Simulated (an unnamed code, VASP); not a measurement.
# Si32C31: results and run times by method

The system is a supercell of composition Si32C31. A run at the HSE06 level (63 atoms, 1×1×1 shifted k mesh) needed 13 s in the unnamed code, on one NVIDIA H100 GPU and 4 threads of an AMD EPYC 7R13 (Zen 3).

Cell: 63 atoms, edges of 8.714 Å, angles of 90°, 10.50 Å³ per atom. Single point with forces, populations, fields on a grid and analysis of states, run with the unnamed code. Settings: plane waves to 420 eV with PAW; a 1×1×1 shifted k mesh; no spin polarisation; symmetry off. HSE06 took 13 s on one NVIDIA H100 GPU and 4 threads of an AMD EPYC 7R13 (Zen 3). Result: largest force 0.278 eV/Å.

At one k point in this cell, the results of HSE06 may be off.

Another structure of this composition: 63 atoms, edges of 8.186, 8.186 and 10.129 Å, angles of 90°, 90° and 98.2°, 10.66 Å³ per atom. Single point with forces and stress, computed with VASP 6.6.1. Settings: plane waves to 520 eV with PAW (C, Si); a 2×2×2 shifted k mesh; no spin polarisation; PBE. Result: gap 0.98 eV, pressure −0.7 GPa, largest force 0.023 eV/Å.

The HSE06 run was launched with `dft run in.yaml --threads 4 --pin off --max-ram 42750MiB --runs-dir r --events-out ev --progress --plain --backend cuda --devices 0, --max-vram 37GiB`.

Times are wall-clock times, each measured once on a shared host, where other jobs can slow it. Other jobs may have used the GPU too. The times of the unnamed code are those of a development build of December 2026. Gaps lie between the cell's highest filled and lowest empty level on the k mesh. The 1×1×1 mesh is coarse, and a denser one would cost more. Results belong to these settings; their convergence is not shown here.
